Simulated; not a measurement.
# What HF and r²SCAN cost for GeSi2HF2

GeSi2HF2 (SMILES F[SiH](F)[Si]#[Ge]) has 6 atoms, and is taken here as neutral and with spin multiplicity 2. A run at the r²SCAN-D4/def2-SVP level (101 basis functions) finished in 3.9 s, on 2 threads of an Intel Xeon 6975P-C (Granite Rapids). Every run below took under ten seconds.

Neighbour distances: Ge–Si 2.19 Å, Si–Si 2.28 Å, Si–F 1.62 Å, Si–H 1.46 Å. Single points, computed with an electronic-structure code. Settings: unrestricted. Each one ran with 2 threads of an Intel Xeon 6975P-C (Granite Rapids).
- r²SCAN-D4 (def2-SVP, 101 functions; no search from other starts): 3.9 s; energy −2855.57142 hartree
- HF (STO-3G, 47 functions): 2.0 s; energy −2819.52129 hartree

No cost ratio is given, since the runs differ in settings. ⟨S²⟩ of the unrestricted determinant reaches 1.47, against 0.75 for a pure spin state.

The r²SCAN-D4/def2-SVP run was launched with `dft run input.yaml --threads 2 --pin off --max-ram 4350MiB --events-out events.jsonl --progress --plain --runs-dir runs`.

Times are wall-clock times, each measured once on a host shared with other jobs, which makes it rough. The times of the program are those of a development build of December 2026. Unless noted, its times include a search for a lower state from other starts. Results belong to these settings; their convergence is not shown here.
